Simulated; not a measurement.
# Timings for PO: PBE, CCSD(T) and more

PO has 2 atoms, and is taken here with a charge of +1 and with spin multiplicity 5, which need not be its ground state. A run at the CCSD(T)/def2-QZVPP level (127 basis functions) finished in 21 s, on 4 threads of an Arm Neoverse V2. Every run below took under five minutes.

Neighbour distances: P–O 1.72 Å. Single points, run with an electronic-structure code.

| Method | Basis | Energy (hartree) | Correlation energy (hartree) | Wall time | Hardware | Notes |
| --- | --- | --- | --- | --- | --- | --- |
| PBE | cc-pVDZ (32 functions) | −415.71719 | – | 1.9 s | 1 thread, AMD EPYC 7R13 (Zen 3) | unrestricted |
| r²SCAN | cc-pVDZ (32 functions) | −415.89427 | – | 3.4 s | 1 thread, AMD EPYC 7R13 (Zen 3) | unrestricted |
| HF | cc-pVDZ (32 functions) | −415.11586 | – | 0.42 s | 1 thread, AMD EPYC 7R13 (Zen 3) | unrestricted |
| B3LYP | cc-pVDZ (32 functions) | −415.96651 | – | 2.0 s | 1 thread, AMD EPYC 7R13 (Zen 3) | unrestricted |
| HSE06 | cc-pVDZ (32 functions) | −415.73642 | – | 3.2 s | 1 thread, AMD EPYC 7R13 (Zen 3) | unrestricted |
| PBE0 | cc-pVDZ (32 functions) | −415.74605 | – | 2.3 s | 1 thread, AMD EPYC 7R13 (Zen 3) | unrestricted |
| B2PLYP | cc-pVDZ (32 functions) | −415.76487 | – | 2.3 s | 1 thread, AMD EPYC 7R13 (Zen 3) | 6 frozen orbitals; unrestricted |
| RPA@PBE | cc-pVDZ (32 functions) | −415.42201 | −0.35292 | 2.8 s | 1 thread, AMD EPYC 7R13 (Zen 3) | 6 frozen orbitals; unrestricted |
| MRCISD+Q(4,6) | 6-31G (22 functions) | −415.12999 | – | 1.3 s | 1 thread, Arm Neoverse V2 | frozen core; restricted open-shell |
| CCSD(T) | cc-pVDZ (32 functions) | −415.31133 | −0.19546 | 1.8 s | 1 thread, AMD EPYC 7R13 (Zen 3) | 6 frozen orbitals; unrestricted |
| CCSD(T) | def2-QZVPP (127 functions) | −415.44055 | −0.29580 | 21 s | 4 threads, Arm Neoverse V2 | 6 frozen orbitals; unrestricted |
| CCSDT | cc-pVDZ (32 functions) | −415.31210 | −0.21054 | 22 s | 1 thread, Arm Neoverse V2 | 6 frozen orbitals; restricted open-shell; also forces |
| CCSDT(Q) | cc-pVDZ (32 functions) | −415.31234 | −0.19647 | 7.0 s | 1 thread, AMD EPYC 7R13 (Zen 3) | 6 frozen orbitals; unrestricted |
| CCSDTQ | cc-pVDZ (32 functions) | −415.31237 | −0.19650 | 68 s | 1 × NVIDIA H100 + 2 threads, AMD EPYC 7R13 (Zen 3) | 6 frozen orbitals; unrestricted |
| full CI | 6-31G (22 functions) | −415.14080 | – | 46 s | 1 thread, Arm Neoverse V2 | 6 frozen orbitals; restricted open-shell |

No ratio to PBE/cc-pVDZ is drawn for the higher levels, because of different hardware or settings or searches for a lower state. Some correlated runs don't start from the lowest Hartree–Fock determinant. CCSDTQ/cc-pVDZ lies 1.04 millihartree below CCSD(T)/cc-pVDZ.

The CCSD(T)/def2-QZVPP run was launched with `dft run in.yaml --threads 4 --pin off --events-out ev --progress --plain --max-ram 9574MiB`.

Each time is the wall time of a single run on a shared host, where other jobs can slow it. Other jobs may have used the GPU too. The program was a development build of December 2026, and later builds may differ in speed. Unless noted, its times include a search for a lower state from other starts. The results hold for the settings shown, and need not be converged.
